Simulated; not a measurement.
# The cost of calculations on W7Si2

W7Si2 has 9 atoms, and is taken here as neutral and with spin multiplicity 3, which need not be its ground state. A run at the PBE0-D4/def2-TZVP level (354 basis functions) needed 1.7 min, on 4 threads of an Arm Neoverse V2, building on an earlier run.

Neighbour distances: W–W 2.44 to 3.68 Å, W–Si 2.49 to 2.65 Å. Single points, computed with an electronic-structure code. Settings: def2-TZVP (354 functions); unrestricted; no search from other starts; core potential; started from an earlier run. Hardware for each run: 4 threads of an Arm Neoverse V2.
- PBE-D4: 29 s; energy −1048.83824 hartree
- B97M-V: 2.3 min; energy −1048.50787 hartree
- r²SCAN-D4: 4.2 min; energy −1048.92382 hartree
- PBE0-D4: 1.7 min; energy −1048.39806 hartree
- r²SCANh-D4: 5.7 min; energy −1048.71939 hartree

No ratio to PBE-D4 is drawn for the higher levels, because of a start from an earlier run.

The PBE0-D4 run was launched with `dft run in.yaml --threads 4 --pin off --events-out ev --progress --plain --max-ram 6963MiB`.

Each time is the wall time of a single run on a host shared with other jobs, which makes it rough. The program was a development build of December 2026, and later builds may differ in speed. The results hold for the settings shown, and need not be converged.
